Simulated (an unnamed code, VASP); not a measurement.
# RuPd at 7 levels of theory: results, times and hardware

The system is a crystal of composition RuPd. A run at the HSE06 level (2 atoms, 6×6×3 k mesh) needed 29 s in the unnamed code, on one NVIDIA H100 GPU and 2 threads of an AMD EPYC 7R13 (Zen 3).

Cell: 2 atoms, space group P-6m2, edges of 2.751, 2.751 and 4.462 Å, angles of 90°, 90° and 120°, 14.63 Å³ per atom. Single points with forces and stress, computed with the unnamed code. Settings: no spin polarisation.

| Method | Basis | k mesh | Gap (eV) | Pressure (GPa) | Wall time | Hardware | Notes |
| --- | --- | --- | --- | --- | --- | --- | --- |
| PBE | PAW, 420 eV | 6×6×4 | none | −1.8 | 0.71 s | 1 thread, Intel Xeon 6975P-C (Granite Rapids) |  |
| r²SCAN | PAW, 500 eV | 11×11×6 | none | −8.0 | 5.0 s | 2 threads, Intel Xeon 6975P-C (Granite Rapids) | also bands on a path and band characters |
| HF | PAW, 420 eV | 6×6×3 | none | 1.8 | 30 s | 1 × NVIDIA H100 + 2 threads, AMD EPYC 7R13 (Zen 3) | also fields on a grid |
| HSE06 | PAW, 420 eV | 6×6×3 | none | −11.6 | 29 s | 1 × NVIDIA H100 + 2 threads, AMD EPYC 7R13 (Zen 3) | also bands on a path |
| PBE0 | PAW, 420 eV | 6×6×3 | none | −11.7 | 12 s | 2 threads, Arm Neoverse V2 | also fields on a grid |
| PBEsol0 | PAW, 420 eV | 6×6×3 | none | −18.5 | 24 s | 1 × NVIDIA H100 + 2 threads, AMD EPYC 7R13 (Zen 3) | also fields on a grid |

No ratio to PBE is drawn for the higher levels, since the runs differ in hardware and settings.

The cell is the same as above. Single points with forces and stress, computed with VASP 6.6.1. Settings: no spin polarisation.

| Method | Basis | k mesh | Gap (eV) | Pressure (GPa) | Hardware | Notes |
| --- | --- | --- | --- | --- | --- | --- |
| PBE | PAW (Pd, Ru_pv), 520 eV | 9×9×4 | none | −2.5 | 1 MPI rank, Intel Xeon Platinum 8488C (Sapphire Rapids) | also fields on a grid |
| r²SCAN | PAW (Pd, Ru_pv), 520 eV | 9×9×4 | none | −6.9 | 1 MPI rank, Intel Xeon Platinum 8259CL (Cascade Lake) | also fields on a grid |
| HF | PAW (Pd, Ru_pv), 400 eV | 6×6×3 | none | 1.6 | 1 MPI rank, Intel Xeon Platinum 8488C (Sapphire Rapids) |  |
| PBE0 | PAW (Pd, Ru_pv), 400 eV | 6×6×3 | none | −12.1 | 1 MPI rank, Intel Xeon Platinum 8488C (Sapphire Rapids) |  |

The starting cell is the same as above. Relaxations of cell and atoms, computed with the unnamed code. Settings: plane waves to 420 eV with PAW; no spin polarisation.

| Method | k mesh | Relaxed volume (Å³/atom) | Gap (eV) | Wall time | Hardware | Notes |
| --- | --- | --- | --- | --- | --- | --- |
| PBE | 11×11×6 | 14.48 | none | 10 s | 2 threads, Arm Neoverse V2 |  |
| B3LYP | 6×6×3 | 14.67 | none | 51 s | 1 × NVIDIA H100 + 2 threads, AMD EPYC 7R13 (Zen 3) | also fields on a grid |

No ratio is drawn from the two times, since the runs differ in hardware and settings.

Each step of the PBE0 (VASP) run was launched with `mpirun -np 1 vasp_std > vasp.out`.

Each time is the wall time of a single run on a host shared with other jobs, which makes it rough. Other jobs may have used the GPU too. The times of the unnamed code are those of a development build of December 2026. The 6×6×3 mesh is coarse, and a denser one would cost more. The results hold for the settings shown, and need not be converged.
